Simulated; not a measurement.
# How long does r²SCAN take for Fe2TlS2?

The system is a crystal of composition Fe2TlS2. A run at the r²SCAN level (5 atoms, 16×16×16 k mesh) needed 25 min, on 2 threads of an Arm Neoverse N1.

Cell: 5 atoms, space group I4/mmm, edges of 7.704 Å, angles of 152.8°, 152.8° and 38.9°, 19.10 Å³ per atom. Single points with forces and stress, computed with an electronic-structure code. Settings: spin-polarised.

| Method | Basis | k mesh | Gap (eV) | Pressure (GPa) | Largest force (eV/Å) | Net moment (μB) | Wall time | Hardware | Notes |
| --- | --- | --- | --- | --- | --- | --- | --- | --- | --- |
| LDA | PAW, 420 eV | 10×10×10 | none | −8.6 | 0.836 | 5.42 | 55 s | 2 threads, Arm Neoverse V1 | also bands on a path and band characters |
| PBE | PAW, 420 eV | 10×10×10 | none | −3.8 | 1.700 | 0.00 | 39 s | 2 threads, Intel Xeon Platinum 8375C (Ice Lake) |  |
| r²SCAN | PAW, 500 eV | 16×16×16 | none | 3.0 | – | 6.90 | 25 min | 2 threads, Arm Neoverse N1 | also populations and analysis of states |

No ratio to PBE is drawn for r²SCAN, since the runs differ in hardware and settings. The forces show that the atoms are well away from equilibrium.

The r²SCAN run was launched with `dft run input.yaml --threads 2 --pin off --max-ram 5120MiB --backend cpu --events-out ev --progress --plain --runs-dir out`.

Times are wall-clock times, each measured once on a shared host, where other jobs can slow it. The times of the program are those of a development build of December 2026. With spin, its times can include a search for a lower state. Some runs may not have reached the lowest state. Results belong to these settings; their convergence is not shown here.
